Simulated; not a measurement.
# What LDA and CCSD(T) cost for SiH2Se2F2

SiH2Se2F2 (SMILES F[Si](F)([SeH])[SeH]) has 7 atoms, and is taken here as neutral and with spin multiplicity 1. A run at the CCSD(T)/def2-TZVPP level (228 basis functions) finished in 2.2 min, on 4 threads of an Intel Xeon Platinum 8175M (Skylake).

Neighbour distances: Si–Se 2.25 Å, Si–F 1.58 Å, Se–H 1.47 Å. Single points, run with an electronic-structure code. Each run used 4 threads of an Intel Xeon Platinum 8175M (Skylake).

| Method | Basis | Energy (hartree) | Correlation energy (hartree) | HOMO–LUMO gap (eV) | Dipole (D) | Wall time | Notes |
| --- | --- | --- | --- | --- | --- | --- | --- |
| LDA | def2-TZVPP (228 functions) | −5284.52714 | – | 4.77 | – | 1.2 s |  |
| revPBE-D4 | def2-TZVPP (228 functions) | −5293.27623 | – | 4.83 | – | 1.8 s |  |
| B97M-V | def2-TZVPP (228 functions) | −5292.76940 | – | 5.40 | – | 7.0 s |  |
| r²SCAN-D4 | def2-TZVPP (228 functions) | −5293.66816 | – | 5.32 | 1.89 | 3.7 s | also forces |
| CAM-B3LYP-D4 | def2-TZVPP (228 functions) | −5294.00873 | – | 9.17 | – | 3.9 s |  |
| HSE06-D4 | def2-TZVPP (228 functions) | −5292.91053 | – | 6.06 | – | 3.7 s |  |
| PBE0-D4 | def2-TZVPP (228 functions) | −5292.91909 | – | 6.83 | – | 3.1 s |  |
| PBE-QIDH | def2-TZVPP (228 functions) | −5292.17459 | – | – | – | 5.5 s | 25 frozen orbitals |
| MP2 | def2-QZVPP (422 functions) | −5290.90737 | −1.82447 | – | – | 20 s | 25 frozen orbitals |
| RPA@PBE | def2-TZVPP (228 functions) | −5290.63852 | −1.74882 | – | – | 3.9 s | 25 frozen orbitals |
| CCSD(T) | def2-TZVPP (228 functions) | −5290.18286 | −1.21373 | – | – | 2.2 min | 25 frozen orbitals |

On like hardware and at like settings, PBE-QIDH/def2-TZVPP took about 4.6 times as long as LDA/def2-TZVPP, RPA@PBE/def2-TZVPP about 3.3 times and CCSD(T)/def2-TZVPP about 110 times. No ratio to LDA/def2-TZVPP is drawn for r²SCAN-D4/def2-TZVPP or MP2/def2-QZVPP, since the runs differ in settings.

The CCSD(T)/def2-TZVPP run was launched with `dft run in.yaml --threads 4 --pin off --events-out ev --progress --plain --max-ram 10444MiB`.

Times are wall-clock times, each measured once on a shared host, where other jobs can slow it. The program was a development build of December 2026, and later builds may differ in speed. Unless noted, its times include a search for a lower state from other starts. The results hold for the settings shown, and need not be converged.
